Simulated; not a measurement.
# How long does r²SCAN take for C2H8AlClO?

C2H8AlClO has 13 atoms, and is taken here as neutral and with spin multiplicity 1. A run at the r²SCAN-D4/def2-SVP level (118 basis functions) finished in 2.1 s, on 2 threads of an Arm Neoverse V1. Every run below took under ten seconds.

Neighbour distances include: Al–Cl 2.05 Å, Al–O 1.91 Å, C–C 1.32 Å, Al–H 1.55 to 1.56 Å. No bond of normal length joins C2H4 and AlH4OCl, which come within 2.01 Å. Single points, run with an electronic-structure code. Hardware for each run: 2 threads of an Arm Neoverse V1.

| Method | Basis | Energy (hartree) | HOMO–LUMO gap (eV) | Wall time | Notes |
| --- | --- | --- | --- | --- | --- |
| r²SCAN-D4 | def2-SVP (118 functions) | −858.44109 | 4.19 | 2.1 s | no search from other starts |
| HF | STO-3G (41 functions) | −846.94083 | – | 0.18 s |  |

No cost ratio is given, since the runs differ in settings.

The r²SCAN-D4/def2-SVP run was launched with `dft run input.yaml --threads 2 --pin off --max-ram 5220MiB --events-out events.jsonl --progress --plain --runs-dir runs`.

Times are wall-clock times, each measured once on a shared host, where other jobs can slow it. The times of the program are those of a development build of December 2026. Unless noted, its times include a search for a lower state from other starts. The results hold for the settings shown, and need not be converged.
